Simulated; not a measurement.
# How long does CCSD(T) take for Si2H7?

Si2H7 has 9 atoms, and is taken here as neutral and with spin multiplicity 2. A run at the CCSD(T)/def2-TZVPP level (182 basis functions) took 54 s, on 2 threads of an Arm Neoverse V2. Every run below took under a minute.

Neighbour distances: Si–H 1.48 to 1.49 Å. No bond of normal length joins SiH4 and SiH3, which come within 3.37 Å. The geometry need not be a minimum. Single points, computed with an electronic-structure code. Settings: unrestricted. Each one ran with 2 threads of an Arm Neoverse V2.

| Method | Basis | Energy (hartree) | Correlation energy (hartree) | Wall time | Notes |
| --- | --- | --- | --- | --- | --- |
| LDA | def2-TZVPP (182 functions) | −580.70263 | – | 1.0 s |  |
| PBE-D4 | def2-TZVPP (182 functions) | −582.80258 | – | 2.1 s |  |
| B97M-V | def2-TZVPP (182 functions) | −582.97090 | – | 7.5 s |  |
| r²SCAN-D4 | def2-TZVPP (182 functions) | −583.06277 | – | 4.0 s |  |
| HF | STO-3G (25 functions) | −575.18005 | – | 0.10 s |  |
| B3LYP-D4 | def2-TZVPP (182 functions) | −583.18570 | – | 2.5 s |  |
| PBE0-D4 | def2-TZVPP (182 functions) | −582.86898 | – | 2.7 s |  |
| ωB97M-V | def2-TZVPP (182 functions) | −583.04371 | – | 9.0 s |  |
| B2PLYP | def2-TZVPP (182 functions) | −582.86904 | – | 3.6 s | 10 frozen orbitals |
| MP2 | def2-QZVPP (350 functions) | −582.19201 | −0.27935 | 11 s | 10 frozen orbitals |
| RPA@PBE | def2-TZVPP (182 functions) | −582.43927 | −0.58055 | 3.0 s | 10 frozen orbitals |
| CCSD(T) | def2-TZVPP (182 functions) | −582.21941 | −0.32528 | 54 s | 10 frozen orbitals |

No ratio to PBE-D4/def2-TZVPP is drawn for the higher levels, because of different settings or searches for a lower state.

The CCSD(T)/def2-TZVPP run was launched with `dft run in.yaml --threads 2 --pin off --events-out ev --progress --plain --max-ram 4352MiB`.

Times are wall-clock times, each measured once on a shared host, where other jobs can slow it. The program was a development build of December 2026, and later builds may differ in speed. Unless noted, its times include a search for a lower state from other starts. Results belong to these settings; their convergence is not shown here.
